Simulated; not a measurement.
How long does CCSD(T) take for CH9BN2Si?

CH9BN2Si has 14 atoms, and is taken here as neutral and with spin multiplicity 1. A run at the CCSD(T)/def2-TZVPP level (292 basis functions) took 4.8 min, on 4 threads of an Arm Neoverse V1.

Neighbour distances include: Si–N 1.74 Å, B–Si 2.05 Å, C–N 1.32 Å, B–C 1.51 Å. Single points, computed with an electronic-structure code. Each one ran with 4 threads of an Arm Neoverse V1.

Method     Basis                       Energy (hartree)  Correlation energy (hartree)  HOMO–LUMO gap (eV)  Dipole (D)  Wall time  Notes
PBE-D4     def2-TZVPP (292 functions)  −467.08082        –                             3.74                4.15        3.3 s      also forces
r²SCAN-D4  def2-TZVPP (292 functions)  −467.32926        –                             4.13                4.18        6.5 s      also forces
PBE0-D4    def2-TZVPP (292 functions)  −467.12744        –                             5.68                –           3.8 s
ωB97M-V    def2-TZVPP (292 functions)  −467.34293        –                             9.70                4.25        15 s       also forces
ωB97X-V    def2-TZVPP (292 functions)  −467.35471        –                             9.95                –           10 s
B2PLYP     def2-TZVPP (292 functions)  −467.17627        –                             –                   –           7.5 s      9 frozen orbitals
MP2        def2-QZVPP (568 functions)  −466.61823        −0.90439                      –                   –           36 s       9 frozen orbitals
CCSD(T)    def2-TZVPP (292 functions)  −466.63161        −0.93554                      –                   –           4.8 min    9 frozen orbitals

On like hardware and at like settings, r²SCAN-D4/def2-TZVPP took about 2.0 times as long as PBE-D4/def2-TZVPP, and ωB97M-V/def2-TZVPP about 4.4 times. No ratio to PBE-D4/def2-TZVPP is drawn for the other higher levels, since the runs differ in settings.

The CCSD(T)/def2-TZVPP run was launched with:
    dft run in.yaml --threads 4 --pin off --events-out ev --progress --plain --max-ram 10444MiB

Each time is the wall time of a single run on a shared host, where other jobs can slow it. The times of the program are those of a development build of December 2026. Unless noted, its times include a search for a lower state from other starts. The results hold for the settings shown, and need not be converged.
